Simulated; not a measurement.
# How long does RPA@HF take for Mg10H6O13?

Mg10H6O13 has 29 atoms, and is taken here as neutral and with spin multiplicity 3, which need not be its ground state. A run at the RPA@HF/6-31++G** level (490 basis functions) took 8.1 s, on one NVIDIA H100 GPU and 2 threads of an AMD EPYC 7R13 (Zen 3).

Neighbour distances: Mg–Mg 2.67 to 3.51 Å, Mg–O 1.90 to 2.29 Å, O–H 0.97 to 0.98 Å. Single points, run with an electronic-structure code. Settings: def2-TZVP (759 functions); unrestricted; no search from other starts; density fitting. Each run used one NVIDIA H100 GPU and 2 threads of an AMD EPYC 7R13 (Zen 3).
- PBE-D4 (started from an earlier run): 8.0 s; energy −2981.84902 hartree
- PBE0-D4: 21 s; energy −2981.96737 hartree

No ratio is drawn from the two times, since the runs differ in settings.

Another geometry was used too. Neighbour distances: Mg–Mg 2.62 to 3.50 Å, Mg–O 1.86 to 2.38 Å, O–H 0.92 to 1.03 Å. The geometry need not be a minimum. Single point, run with an electronic-structure code. Settings: 6-31++G** (490 functions); unrestricted; no search from other starts; density fitting. RPA@HF (no frozen orbitals) took 8.1 s on one NVIDIA H100 GPU and 2 threads of an AMD EPYC 7R13 (Zen 3). Result: energy −2977.17805 hartree, correlation energy −3.21403 hartree.

The RPA@HF/6-31++G** run was launched with `dft run in.yaml --threads 2 --pin off --events-out ev --progress --plain --max-ram 22528MiB --backend cuda --devices 0, --max-vram 18GiB`.

Times are wall-clock times, each measured once on a shared host, where other jobs can slow it. Other jobs may have used the GPU too. The times of the program are those of a development build of December 2026. The results hold for the settings shown, and need not be converged.
